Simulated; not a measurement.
# Timings for C4H13InO: PBE, PBE0 and more

C4H13InO has 19 atoms, and is taken here as neutral and with spin multiplicity 3, which need not be its ground state. A run at the PBE0-D4/def2-TZVP level (283 basis functions) finished in 29 s, on 4 threads of an Arm Neoverse V2. Every run below took under a minute.

Neighbour distances include: In–O 2.40 Å, C–O 1.44 Å, C–C 1.52 Å, In–H 1.75 to 1.76 Å. Single points, run with an electronic-structure code. Settings: def2-TZVP (283 functions); unrestricted; no search from other starts; core potential. Each run used 4 threads of an Arm Neoverse V2.

| Method | Energy (hartree) | Wall time | Notes |
| --- | --- | --- | --- |
| PBE-D4 | −425.16247 | 9.0 s | started from an earlier run |
| r²SCAN-D4 | −425.39287 | 32 s | started from an earlier run |
| PBE0-D4 | −425.18139 | 29 s |  |

No ratio to PBE-D4 is drawn for r²SCAN-D4 or PBE0-D4, because of different settings or a start from an earlier run.

The PBE0-D4 run was launched with `dft run in.yaml --threads 4 --pin off --events-out ev --progress --plain --max-ram 4787MiB`.

Times are wall-clock times, each measured once on a host shared with other jobs, which makes it rough. The times of the program are those of a development build of December 2026. Results belong to these settings; their convergence is not shown here.
